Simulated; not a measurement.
Timings for CrNi: PBE, r²SCAN and more

The system is a crystal of composition CrNi. A run at the r²SCAN level (2 atoms, 14×14×14 k mesh) took 13 s, on 1 thread of an AMD EPYC 7B13 (Zen 3). Every run below took under a minute.

Cell: 2 atoms, space group Pm-3m, edges of 2.894 Å, angles of 90°, 12.11 Å³ per atom. Single points, computed with an electronic-structure code.

Method  Basis        k mesh    Gap (eV)  Pressure (GPa)  Net moment (μB)  Wall time  Hardware                                              Notes
LDA     PAW, 420 eV  10×10×10  none      −17.7           2.54             3.7 s      2 threads, Arm Neoverse V1                            spin-polarised; also forces and stress
PBE     PAW, 600 eV  18×18×18  none      –               –                3.8 s      2 threads, Intel Xeon Platinum 8259CL (Cascade Lake)  no spin polarisation
r²SCAN  PAW, 500 eV  14×14×14  none      −17.5           –                13 s       1 thread, AMD EPYC 7B13 (Zen 3)                       no spin polarisation; also forces and stress

No ratio to PBE is drawn for r²SCAN, since the runs differ in hardware and settings.

The r²SCAN run was launched with:
    dft run input.yaml --threads 1 --pin off --max-ram 2560MiB --backend cpu --events-out ev --progress --plain --runs-dir out

Times are wall-clock times, each measured once on a host shared with other jobs, which makes it rough. The times of the program are those of a development build of December 2026. The results hold for the settings shown, and need not be converged.
